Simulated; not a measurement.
LaH3O3 at 3 levels of theory: results, times and hardware

LaH3O3 has 7 atoms, and is taken here with a charge of −1 and with spin multiplicity 2. A run at the PBE0-D4/def2-TZVPD level (190 basis functions) needed 3.8 s, on 4 threads of an Arm Neoverse V2, building on an earlier run.

Neighbour distances: La–O 2.16 to 2.51 Å, O–O 1.48 Å, La–H 2.17 Å, O–H 0.96 to 0.97 Å. Single points, run with an electronic-structure code. Settings: def2-TZVPD (190 functions); unrestricted; no search from other starts; core potential; started from an earlier run. Hardware for each run: 4 threads of an Arm Neoverse V2.

Method     Energy (hartree)  Wall time
PBE-D4     −258.97153        3.1 s
r²SCAN-D4  −259.08202        7.0 s
PBE0-D4    −258.93260        3.8 s

No ratio to PBE-D4 is drawn for r²SCAN-D4 or PBE0-D4, because of a start from an earlier run. The highest filled level lies above zero in at least one run, where the extra charge is then held only by the finite basis.

The PBE0-D4 run was launched with:
    dft run in.yaml --threads 4 --pin off --events-out ev --progress --plain --max-ram 3916MiB

Times are wall-clock times, each measured once on a shared host, where other jobs can slow it. The program was a development build of December 2026, and later builds may differ in speed. The results hold for the settings shown, and need not be converged.
